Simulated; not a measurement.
# The cost of calculations on C6H9Br3FeN3

C6H9Br3FeN3 has 22 atoms, and is taken here with a charge of −1 and with spin multiplicity 1. A run at the B3LYP-D4/def2-TZVP level (522 basis functions) needed 2.5 s, on one NVIDIA H100 GPU and 2 threads of an AMD EPYC 7R13 (Zen 3), building on an earlier run. Every run below took under ten seconds.

Neighbour distances include: Fe–Br 2.38 to 2.43 Å, Fe–N 1.86 to 1.94 Å, C–N 1.17 Å, C–C 1.45 Å. Single points, run with an electronic-structure code. Settings: def2-TZVP (522 functions); no search from other starts; density fitting; started from an earlier run. Hardware for each run: one NVIDIA H100 GPU and 2 threads of an AMD EPYC 7R13 (Zen 3).

| Method | Energy (hartree) | HOMO–LUMO gap (eV) | Wall time |
| --- | --- | --- | --- |
| PBE-D4 | −9383.00827 | 1.61 | 2.3 s |
| r²SCAN-D4 | −9384.57638 | 2.29 | 2.9 s |
| B3LYP-D4 | −9385.00815 | 4.00 | 2.5 s |
| CAM-B3LYP-D4 | −9385.09892 | 6.53 | 3.4 s |
| r²SCANh-D4 | −9384.51619 | 3.65 | 3.2 s |

No ratio to PBE-D4 is drawn for the higher levels, because of a start from an earlier run. The highest filled level lies above zero in at least one run, where the extra charge is then held only by the finite basis.

The B3LYP-D4 run was launched with `dft run in.yaml --threads 2 --pin off --events-out ev --progress --plain --max-ram 22528MiB --backend cuda --devices 0, --max-vram 18GiB`.

Each time is the wall time of a single run on a shared host, where other jobs can slow it. Other jobs may have used the GPU too. The times of the program are those of a development build of December 2026. Results belong to these settings; their convergence is not shown here.
